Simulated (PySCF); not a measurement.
# CH4N: results and run times by method

CH4N (SMILES C[NH-]) has 6 atoms, and is taken here with a charge of −1 and with spin multiplicity 1. A run at the CCSD(T)/ma-def2-TZVP level (94 basis functions) finished in 19 s in PySCF, on 1 thread of an Arm Neoverse V1. Every run below took under a minute.

Neighbour distances: C–N 1.42 Å, N–H 1.03 Å, C–H 1.12 to 1.14 Å. Single points, computed with PySCF 2.14.0 (with in-house routines). Settings: ma-def2-TZVP (94 functions).

| Method | Energy (hartree) | Correlation energy (hartree) | HOMO–LUMO gap (eV) | Wall time | Hardware | Notes |
| --- | --- | --- | --- | --- | --- | --- |
| BP86-D3(BJ) | −95.25164 | – | 0.99 | 1.7 s | 1 thread, Arm Neoverse V2 | density fitting |
| PBE-D3(BJ) | −95.11996 | – | 0.73 | 1.7 s | 1 thread, Arm Neoverse V2 | density fitting |
| r²SCAN-D3(BJ) | −95.17896 | – | 1.45 | 3.0 s | 1 thread, Arm Neoverse V2 | density fitting |
| HF | −94.58203 | – | 6.27 | 0.22 s | 1 thread, Arm Neoverse V2 | density fitting |
| B3LYP-D3(BJ) | −95.25144 | – | 1.93 | 0.87 s | 1 thread, Arm Neoverse V2 | density fitting |
| HSE06 | −95.12907 | – | 1.60 | 2.1 s | 1 thread, Arm Neoverse V2 | density fitting |
| PBE0-D3(BJ) | −95.12224 | – | 2.26 | 0.87 s | 1 thread, Arm Neoverse V2 | density fitting |
| MP2 | −94.99063 | −0.40858 | – | 1.2 s | 1 thread, Arm Neoverse V1 | 2 frozen orbitals |
| CCSD(T) | −95.02637 | −0.44431 | – | 19 s | 1 thread, Arm Neoverse V1 | 2 frozen orbitals |

No ratio to PBE-D3(BJ) is drawn for the higher levels, because of different hardware or settings or a very short run. The highest filled level lies above zero in at least one run, where the extra charge is then held only by the finite basis. MP2 gives 92 % of the correlation energy of CCSD(T).

Times are wall-clock times, each measured once on a shared host, where other jobs can slow it. Results belong to these settings; their convergence is not shown here.
